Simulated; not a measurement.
# AlSi2H4OCl: results and run times by method

AlSi2H4OCl has 9 atoms, and is taken here as neutral and with spin multiplicity 1. A run at the r²SCAN-D4/def2-SVP level (106 basis functions) finished in 2.8 s, on 2 threads of an Arm Neoverse V1. Every run below took under ten seconds.

Neighbour distances include: Al–Cl 2.04 Å, Al–Si 2.43 to 2.55 Å, Si–O 1.50 Å, Si–H 1.48 to 1.49 Å. Single points, computed with an electronic-structure code. Hardware for each run: 2 threads of an Arm Neoverse V1.
- r²SCAN-D4 (def2-SVP, 106 functions; no search from other starts): 2.8 s; energy −1358.67499 hartree
- HF (STO-3G, 45 functions): 0.24 s; energy −1341.01996 hartree

No cost ratio is given, since the runs differ in settings.

The r²SCAN-D4/def2-SVP run was launched with `dft run input.yaml --threads 2 --pin off --max-ram 4350MiB --events-out events.jsonl --progress --plain --runs-dir runs`.

Each time is the wall time of a single run on a shared host, where other jobs can slow it. The program was a development build of December 2026, and later builds may differ in speed. Unless noted, its times include a search for a lower state from other starts. Results belong to these settings; their convergence is not shown here.
